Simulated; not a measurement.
# Mg5SiN2: results and run times by method

The system is a crystal of composition Mg5SiN2. A run at the r²SCAN level (8 atoms, 12×12×4 k mesh) took 55 s, on 1 thread of an Intel Xeon Platinum 8259CL (Cascade Lake). Every run below took under a minute.

Cell: 8 atoms, space group P3m1, edges of 3.881, 3.881 and 10.035 Å, angles of 90°, 90° and 120°, 16.36 Å³ per atom. Single points with forces and stress, computed with an electronic-structure code. Settings: no spin polarisation. Each one ran with 1 thread of an Intel Xeon Platinum 8259CL (Cascade Lake).
- PBE (plane waves to 420 eV with PAW; 6×6×2 mesh): 5.1 s; no gap, pressure 0.0 GPa, largest force 0.062 eV/Å
- r²SCAN (plane waves to 500 eV with PAW; 12×12×4 mesh): 55 s; no gap, pressure −1.7 GPa, largest force 0.094 eV/Å

No cost ratio is given, since the runs differ in settings.

The r²SCAN run was launched with `dft run input.yaml --threads 1 --pin off --max-ram 2560MiB --backend cpu --events-out ev --progress --plain --runs-dir out`.

Times are wall-clock times, each measured once on a host shared with other jobs, which makes it rough. The program was a development build of December 2026, and later builds may differ in speed. Results belong to these settings; their convergence is not shown here.
